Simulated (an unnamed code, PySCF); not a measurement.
# Timings for C6H5PS: r²SCAN, CCSD(T) and more

C6H5PS (SMILES C#Cc1cpc(C)s1) has 13 atoms, and is taken here as neutral and with spin multiplicity 1. A run at the CCSD(T)/def2-SVP level (145 basis functions) took 28 s in the unnamed code, on 4 threads of an Arm Neoverse V1.

Neighbour distances: C–S 1.72 to 1.74 Å, C–P 1.73 to 1.77 Å, C–C 1.22 to 1.50 Å, C–H 1.07 to 1.10 Å. Single points, computed with the unnamed code. Each run used 4 threads of an Arm Neoverse V1.

| Method | Basis | Energy (hartree) | Correlation energy (hartree) | Wall time | Notes |
| --- | --- | --- | --- | --- | --- |
| MP2 | def2-TZVPP (340 functions) | −969.67353 | −1.27151 | 12 s | 16 frozen orbitals |
| CCSD(T) | def2-SVP (145 functions) | −969.02125 | −1.13285 | 28 s | 16 frozen orbitals |

No cost ratio is given, since the runs differ in settings.

Another geometry was used too. Neighbour distances: C–S 1.73 to 1.74 Å, C–P 1.72 to 1.76 Å, C–C 1.20 to 1.49 Å, C–H 1.05 to 1.09 Å. NMR calculation with field gradients and a triplet excitation, computed with PySCF 2.14.0 (with in-house routines). Settings: pcSseg-1 (175 functions); density fitting; PBE0. Result: mean C shielding 70.6 ppm, mean H shielding 27.60 ppm, HOMO–LUMO gap 4.91 eV.

Neighbour distances: C–S 1.73 to 1.74 Å, C–P 1.72 to 1.76 Å, C–C 1.20 to 1.49 Å, C–H 1.05 to 1.09 Å. Single point, run with the unnamed code. Settings: def2-SVP (145 functions); no search from other starts. r²SCAN-D4 took 2.0 s on 4 threads of an Arm Neoverse V1. Result: energy −970.52638 hartree.

The CCSD(T)/def2-SVP run was launched with `dft run input.yaml --threads 4 --pin off --max-ram 7830MiB --events-out events.jsonl --progress --plain --runs-dir runs`.

Times are wall-clock times, each measured once on a shared host, where other jobs can slow it. The unnamed code was a development build of December 2026, and later builds may differ in speed. Unless noted, its times include a search for a lower state from other starts. The results hold for the settings shown, and need not be converged.
